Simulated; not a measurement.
# CH3FSZn at 2 levels of theory: results, times and hardware

CH3FSZn (SMILES [CH3][Zn][S]F) has 7 atoms, and is taken here as neutral and with spin multiplicity 1. A run at the r²SCAN-D4/def2-SVP level (92 basis functions) took 4.2 s, on 2 threads of an AMD EPYC (Zen 3).

Neighbour distances: Zn–S 2.31 Å, Zn–C 2.02 Å, S–F 1.72 Å, C–H 1.08 Å. Single points, run with an electronic-structure code. Hardware for each run: 2 threads of an AMD EPYC (Zen 3).

| Method | Basis | Energy (hartree) | Wall time | Notes |
| --- | --- | --- | --- | --- |
| r²SCAN-D4 | def2-SVP (92 functions) | −2316.71335 | 4.2 s | no search from other starts |
| HF | STO-3G (40 functions) | −2287.57395 | 4.8 s |  |

No cost ratio is given, since the runs differ in settings.

The r²SCAN-D4/def2-SVP run was launched with `dft run input.yaml --threads 2 --pin off --max-ram 4350MiB --events-out events.jsonl --progress --plain --runs-dir runs`.

Each time is the wall time of a single run on a shared host, where other jobs can slow it. The program was a development build of December 2026, and later builds may differ in speed. Unless noted, its times include a search for a lower state from other starts. The results hold for the settings shown, and need not be converged.
